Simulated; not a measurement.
# What PBEsol and HSE06 cost for In7GaN8

The system is a periodic cell of composition In7GaN8. A run at the HSE06 level (96 atoms, 1×1×1 k mesh) took 66 s, on one NVIDIA GB300 GPU and 8 threads of an Arm Neoverse V2. Every run below took under five minutes.

Cell: 96 atoms, space group P1, edges of 10.472, 12.097 and 11.290 Å, angles of 90°, 14.90 Å³ per atom. Single point with forces, populations and analysis of states, run with an electronic-structure code. Settings: plane waves to 420 eV with PAW; a 1×1×1 k mesh; no spin polarisation. HSE06 took 66 s on one NVIDIA GB300 GPU and 8 threads of an Arm Neoverse V2. Result: gap 0.96 eV, largest force 0.135 eV/Å.

Starting cell: 96 atoms, space group P1, edges of 10.483, 12.105 and 11.301 Å, angles of 90°, 14.94 Å³ per atom. Relaxation of the atoms and part of the cell, run with an electronic-structure code. Further output: populations. Settings: plane waves to 420 eV with PAW; a 1×1×1 shifted k mesh; no spin polarisation; symmetry off. PBEsol took 12 s on one NVIDIA GB300 GPU and 8 threads of an Arm Neoverse V2. Result: relaxed volume 14.90 Å³/atom, gap 1.32 eV.

The HSE06 run was launched with `dft run in.yaml --threads 8 --pin off --max-ram 76000MiB --runs-dir r --events-out ev --progress --plain --backend cuda --devices 0,`.

Each time is the wall time of a single run on a shared host, where other jobs can slow it. Other jobs may have used the GPU too. The times of the program are those of a development build of December 2026. Gaps are read on the k mesh, which can miss the band edges. Results belong to these settings; their convergence is not shown here.
